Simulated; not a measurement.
# TlGeF3: results and run times by method

The system is a periodic cell of composition TlGeF3. A run at the HSE06 level (5 atoms, 4×4×4 k mesh) needed 80 s, on 4 threads of an Arm Neoverse V2. Every run below took under five minutes.

Cell: 5 atoms, space group P1, edges of 4.586, 4.874 and 4.643 Å, angles of 107.7°, 105.1° and 76.2°, 18.80 Å³ per atom. Single points with forces, stress and bands on a path, run with an electronic-structure code. Settings: no spin polarisation. Each one ran with 4 threads of an Arm Neoverse V2.
- PBE (plane waves to 420 eV with PAW; 6×6×6 mesh): 8.8 s; gap 3.21 eV, pressure 4.3 GPa, largest force 0.763 eV/Å
- r²SCAN (plane waves to 500 eV with PAW; 6×6×6 mesh): 16 s; gap 3.50 eV, pressure 0.9 GPa, largest force 0.017 eV/Å
- HSE06 (plane waves to 420 eV with PAW; 4×4×4 mesh): 80 s; gap 4.15 eV, pressure 2.2 GPa, largest force 0.085 eV/Å
- PBE0 (plane waves to 420 eV with PAW; 4×4×4 mesh; also fields on a grid): 77 s; gap 4.88 eV, pressure 2.1 GPa, largest force 0.072 eV/Å

No ratio to PBE is drawn for r²SCAN, HSE06 or PBE0, since the runs differ in settings.

Starting cell: 5 atoms, space group P1, edges of 4.720, 4.732 and 4.860 Å, angles of 101.9°, 93.8° and 90.4°, 21.19 Å³ per atom. Relaxations of cell and atoms, computed with an electronic-structure code. Settings: no spin polarisation.
- PBE (plane waves to 420 eV with PAW; 6×6×6 mesh): 3.5 min on 1 thread of an AMD EPYC 9R45 (Zen 5); relaxed volume 23.54 Å³/atom, gap 3.64 eV
- r²SCAN (plane waves to 500 eV with PAW; 4×4×4 mesh): 4.6 min on 1 thread of an Arm Neoverse V2; relaxed volume 20.69 Å³/atom, gap 3.79 eV

No ratio is drawn from the two times, since the runs differ in hardware and settings.

The HSE06 run was launched with `dft run input.yaml --threads 4 --pin off --max-ram 5529MiB --backend cpu --events-out ev --progress --plain --runs-dir out`.

Each time is the wall time of a single run on a shared host, where other jobs can slow it. The program was a development build of December 2026, and later builds may differ in speed. Gaps are read on the k mesh, which can miss the band edges. Results belong to these settings; their convergence is not shown here.
